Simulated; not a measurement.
# CH4GaNSe: results and run times by method

CH4GaNSe (SMILES [NH2][Ga]1[CH2][Se]1) has 8 atoms, and is taken here as neutral and with spin multiplicity 1. A run at the CCSD(T)/def2-TZVPP level (214 basis functions) took 2.1 min, on 4 threads of an Arm Neoverse V2. Every run below took under five minutes.

Neighbour distances include: Ga–Se 2.29 Å, C–Se 2.06 Å, Ga–N 1.79 Å, Ga–C 1.92 Å. Single points, computed with an electronic-structure code. Each run used 4 threads of an Arm Neoverse V2.

| Method | Basis | Energy (hartree) | Correlation energy (hartree) | HOMO–LUMO gap (eV) | Dipole (D) | Wall time | Notes |
| --- | --- | --- | --- | --- | --- | --- | --- |
| BLYP-D4 | def2-TZVPP (214 functions) | −4421.80959 | – | 3.35 | – | 1.8 s |  |
| revPBE-D4 | def2-TZVPP (214 functions) | −4421.38008 | – | 3.53 | – | 1.7 s |  |
| B97M-V | def2-TZVPP (214 functions) | −4420.91000 | – | 3.88 | – | 7.5 s |  |
| r²SCAN-D4 | def2-TZVPP (214 functions) | −4421.65553 | – | 3.98 | 3.49 | 4.1 s | also forces |
| CAM-B3LYP-D4 | def2-TZVPP (214 functions) | −4421.92483 | – | 7.58 | – | 3.4 s |  |
| HSE06-D4 | def2-TZVPP (214 functions) | −4421.08392 | – | 4.66 | – | 3.2 s |  |
| PBE0-D4 | def2-TZVPP (214 functions) | −4421.08661 | – | 5.43 | – | 3.0 s |  |
| PBE-QIDH | def2-TZVPP (214 functions) | −4420.41446 | – | – | – | 5.5 s | 20 frozen orbitals |
| MP2 | def2-QZVPP (412 functions) | −4419.33588 | −1.45711 | – | – | 18 s | 20 frozen orbitals |
| RPA@PBE | def2-TZVPP (214 functions) | −4419.07343 | −1.35393 | – | – | 4.4 s | 20 frozen orbitals |
| CCSD(T) | def2-TZVPP (214 functions) | −4418.71651 | −0.92914 | – | – | 2.1 min | 20 frozen orbitals |

With matching settings and hardware, PBE-QIDH/def2-TZVPP took about 3.1 times as long as BLYP-D4/def2-TZVPP, RPA@PBE/def2-TZVPP about 2.5 times and CCSD(T)/def2-TZVPP about 71 times. No ratio to BLYP-D4/def2-TZVPP is drawn for r²SCAN-D4/def2-TZVPP or MP2/def2-QZVPP, since the runs differ in settings.

The CCSD(T)/def2-TZVPP run was launched with `dft run in.yaml --threads 4 --pin off --events-out ev --progress --plain --max-ram 10444MiB`.

Times are wall-clock times, each measured once on a shared host, where other jobs can slow it. The times of the program are those of a development build of December 2026. Unless noted, its times include a search for a lower state from other starts. The results hold for the settings shown, and need not be converged.
